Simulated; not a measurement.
# What PBE and CCSD(T) cost for AlSiH4

AlSiH4 has 6 atoms, and is taken here with a charge of +1 and with spin multiplicity 1. A run at the CCSD(T)/def2-TZVPP level (140 basis functions) took 4.8 s, on 2 threads of an Arm Neoverse V1. Every run below took under ten seconds.

Neighbour distances: Al–Si 2.54 Å, Si–H 1.53 Å, Al–H 1.57 Å, H–H 0.77 Å. No bond of normal length joins AlSiH2 and H2, which come within 2.16 Å. Single points, run with an electronic-structure code. Settings: def2-TZVPP (140 functions). Each one ran with 2 threads of an Arm Neoverse V1.

| Method | Energy (hartree) | Correlation energy (hartree) | HOMO–LUMO gap (eV) | Wall time | Notes |
| --- | --- | --- | --- | --- | --- |
| PBE-D4 | −533.66458 | – | – | 1.1 s |  |
| r²SCAN-D4 | −533.88859 | – | – | 2.2 s |  |
| B3LYP-D4 | −534.01133 | – | – | 1.4 s |  |
| PBE0-D4 | −533.71304 | – | 3.45 | 1.3 s |  |
| ωB97M-V | −533.90425 | – | – | 5.5 s |  |
| CCSD(T) | −533.06573 | −0.23364 | – | 4.8 s | 10 frozen orbitals |

With matching settings and hardware, r²SCAN-D4 took about 2.1 times as long as PBE-D4, ωB97M-V about 5.2 times and CCSD(T) about 4.6 times.

The CCSD(T) run was launched with `dft run in.yaml --threads 2 --pin off --events-out ev --progress --plain --max-ram 4352MiB`.

Times are wall-clock times, each measured once on a shared host, where other jobs can slow it. The program was a development build of December 2026, and later builds may differ in speed. Unless noted, its times include a search for a lower state from other starts. The results hold for the settings shown, and need not be converged.
